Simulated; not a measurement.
# The cost of calculations on C5H11ClO

C5H11ClO (SMILES CCOCC(C)Cl) has 18 atoms, and is taken here as neutral and with spin multiplicity 1. A run at the CCSD(T)/def2-SVP level (157 basis functions) finished in 50 s, on 4 threads of an Arm Neoverse V1. Every run below took under a minute.

Neighbour distances: C–Cl 1.82 Å, C–O 1.41 to 1.42 Å, C–C 1.51 to 1.53 Å, C–H 1.10 to 1.11 Å. Single points, computed with an electronic-structure code. Each run used 4 threads of an Arm Neoverse V1.
- MP2 (def2-TZVPP, 382 functions; 11 frozen orbitals): 13 s; energy −731.51689 hartree, correlation energy −1.30018 hartree
- CCSD(T) (def2-SVP, 157 functions; 11 frozen orbitals): 50 s; energy −730.90216 hartree, correlation energy −1.14815 hartree

No ratio is drawn from the two times, since the runs differ in settings.

Another geometry was used too. Neighbour distances: C–Cl 1.79 Å, C–O 1.41 Å, C–C 1.52 to 1.53 Å, C–H 1.09 to 1.10 Å. Single point, computed with an electronic-structure code. Settings: def2-SVP (157 functions); no search from other starts. r²SCAN-D4 took 2.0 s on 4 threads of an Arm Neoverse V1. Result: energy −732.03459 hartree.

The CCSD(T)/def2-SVP run was launched with `dft run input.yaml --threads 4 --pin off --max-ram 7830MiB --events-out events.jsonl --progress --plain --runs-dir runs`.

Times are wall-clock times, each measured once on a host shared with other jobs, which makes it rough. The program was a development build of December 2026, and later builds may differ in speed. Unless noted, its times include a search for a lower state from other starts. Results belong to these settings; their convergence is not shown here.
